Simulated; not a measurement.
# C6H9NO: results and run times by method

C6H9NO (SMILES C=C(O)NC1C=CC1) has 17 atoms, and is taken here as neutral and with spin multiplicity 1. A run at the r²SCAN-D4/def2-SVP level (157 basis functions) took 4.2 s, on 2 threads of an Arm Neoverse V2. Every run below took under ten seconds.

Neighbour distances include: C–O 1.36 Å, C–N 1.40 to 1.44 Å, C–C 1.33 to 1.57 Å, O–H 0.96 Å. Single points, computed with an electronic-structure code. Each run used 2 threads of an Arm Neoverse V2.
- r²SCAN-D4 (def2-SVP, 157 functions; no search from other starts): 4.2 s; energy −363.46557 hartree, HOMO–LUMO gap 4.05 eV
- HF (STO-3G, 49 functions): 0.32 s; energy −357.13149 hartree

No cost ratio is given, since the runs differ in settings.

The r²SCAN-D4/def2-SVP run was launched with `dft run input.yaml --threads 2 --pin off --max-ram 5220MiB --events-out events.jsonl --progress --plain --runs-dir runs`.

Each time is the wall time of a single run on a host shared with other jobs, which makes it rough. The program was a development build of December 2026, and later builds may differ in speed. Unless noted, its times include a search for a lower state from other starts. The results hold for the settings shown, and need not be converged.
